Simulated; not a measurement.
# How long does CCSD(T) take for CHBrI?

CHBrI has 4 atoms, and is taken here with a charge of −1 and with spin multiplicity 1. A run at the CCSD(T)/def2-TZVPPD level (170 basis functions) finished in 2.4 min, on 2 threads of an Arm Neoverse V1.

Neighbour distances: C–Br 1.84 Å, C–H 1.11 Å. No bond of normal length joins CHBr and I, which come within 3.43 Å. Single points, computed with an electronic-structure code. Settings: def2-TZVPPD (170 functions); core potential. Each one ran with 2 threads of an Arm Neoverse V1.

| Method | Energy (hartree) | Correlation energy (hartree) | HOMO–LUMO gap (eV) | Wall time | Notes |
| --- | --- | --- | --- | --- | --- |
| PBE-D4 | −2910.10853 | – | – | 5.5 s |  |
| r²SCAN-D4 | −2910.62788 | – | – | 9.5 s |  |
| B3LYP-D4 | −2910.68573 | – | – | 4.5 s |  |
| PBE0-D4 | −2910.21595 | – | 2.39 | 4.1 s |  |
| ωB97M-V | −2910.36801 | – | – | 15 s |  |
| CCSD(T) | −2908.44356 | −0.95315 | – | 2.4 min | 14 frozen orbitals |

On like hardware and at like settings, r²SCAN-D4 took about 1.7 times as long as PBE-D4, ωB97M-V about 2.6 times and CCSD(T) about 26 times.

The CCSD(T) run was launched with `dft run in.yaml --threads 2 --pin off --events-out ev --progress --plain --max-ram 4352MiB`.

Each time is the wall time of a single run on a shared host, where other jobs can slow it. The times of the program are those of a development build of December 2026. Unless noted, its times include a search for a lower state from other starts. Results belong to these settings; their convergence is not shown here.
